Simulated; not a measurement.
# What PBE and r²SCAN cost for RbC8

The system is a crystal of composition RbC8. A relaxation of cell and atoms at the r²SCAN level (18 atoms, 8×8×8 k mesh) needed 9.2 min, on 4 threads of an Intel Xeon at 2.5 GHz (Skylake/Cascade Lake).

Starting cell: 18 atoms, space group Fddd, edges of 12.019, 11.497 and 4.953 Å, angles of 83.8°, 72° and 24.2°, 13.25 Å³ per atom. Relaxations of cell and atoms, computed with an electronic-structure code. Settings: an 8×8×8 k mesh; no spin polarisation.
- PBE (plane waves to 420 eV with PAW): 11 min on 1 thread of an Intel Xeon Platinum 8488C (Sapphire Rapids); relaxed volume 13.69 Å³/atom, no gap
- r²SCAN (plane waves to 500 eV with PAW): 9.2 min on 4 threads of an Intel Xeon at 2.5 GHz (Skylake/Cascade Lake); relaxed volume 13.33 Å³/atom, no gap

No ratio is drawn from the two times, since the runs differ in hardware and settings.

The r²SCAN run was launched with `dft run input.yaml --threads 4 --pin off --max-ram 8192MiB --backend cpu --events-out ev --progress --plain --runs-dir out`.

Each time is the wall time of a single run on a shared host, where other jobs can slow it. The times of the program are those of a development build of December 2026. Results belong to these settings; their convergence is not shown here.
